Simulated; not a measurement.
# Timings for C3H4F: HF and r²SCAN

C3H4F (SMILES CC=[C]F) has 8 atoms, and is taken here as neutral and with spin multiplicity 2. A run at the r²SCAN-D4/def2-SVP level (76 basis functions) finished in 7.2 s, on 1 thread of an AMD EPYC (Zen 3).

Neighbour distances: C–F 1.32 Å, C–C 1.30 to 1.49 Å, C–H 1.09 to 1.10 Å. Single points, run with an electronic-structure code. Settings: unrestricted. Hardware for each run: 1 thread of an AMD EPYC (Zen 3).
- r²SCAN-D4 (def2-SVP, 76 functions; no search from other starts): 7.2 s; energy −216.17722 hartree
- HF (STO-3G, 24 functions): 0.84 s; energy −212.48043 hartree

No ratio is drawn from the two times, since the runs differ in settings. ⟨S²⟩ of the unrestricted determinant reaches 1.04, against 0.75 for a pure spin state.

The r²SCAN-D4/def2-SVP run was launched with `dft run input.yaml --threads 1 --pin off --max-ram 2610MiB --events-out events.jsonl --progress --plain --runs-dir runs`.

Each time is the wall time of a single run on a host shared with other jobs, which makes it rough. The program was a development build of December 2026, and later builds may differ in speed. Unless noted, its times include a search for a lower state from other starts. The results hold for the settings shown, and need not be converged.
